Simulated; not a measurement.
# BSiNH at 6 levels of theory: results, times and hardware

BSiNH (SMILES B#[Si][NH-]) has 4 atoms, and is taken here with a charge of −1 and with spin multiplicity 1. A run at the CCSD(T)/def2-TZVPPD level (139 basis functions) finished in 15 s, on 2 threads of an Arm Neoverse V2. Every run below took under a minute.

Neighbour distances: Si–N 1.65 Å, B–Si 1.99 Å, N–H 1.02 Å. Single points, computed with an electronic-structure code. Settings: def2-TZVPPD (139 functions). Each one ran with 2 threads of an Arm Neoverse V2.

| Method | Energy (hartree) | Correlation energy (hartree) | HOMO–LUMO gap (eV) | Wall time | Notes |
| --- | --- | --- | --- | --- | --- |
| PBE-D4 | −369.34515 | – | – | 1.8 s |  |
| r²SCAN-D4 | −369.50960 | – | – | 2.9 s |  |
| B3LYP-D4 | −369.61636 | – | – | 2.3 s |  |
| PBE0-D4 | −369.36033 | – | 1.67 | 1.8 s |  |
| ωB97M-V | −369.53461 | – | – | 11 s |  |
| CCSD(T) | −368.97133 | −0.47072 | – | 15 s | 7 frozen orbitals |

On like hardware and at like settings, r²SCAN-D4 took about 1.6 times as long as PBE-D4, ωB97M-V about 6.1 times and CCSD(T) about 8.3 times. The highest filled level lies above zero in at least one run, where the extra charge is then held only by the finite basis. The T1 diagnostic reaches 0.094, so coupled cluster is less dependable here than usual.

The CCSD(T) run was launched with `dft run in.yaml --threads 2 --pin off --events-out ev --progress --plain --max-ram 4352MiB`.

Times are wall-clock times, each measured once on a shared host, where other jobs can slow it. The times of the program are those of a development build of December 2026. Unless noted, its times include a search for a lower state from other starts. Results belong to these settings; their convergence is not shown here.
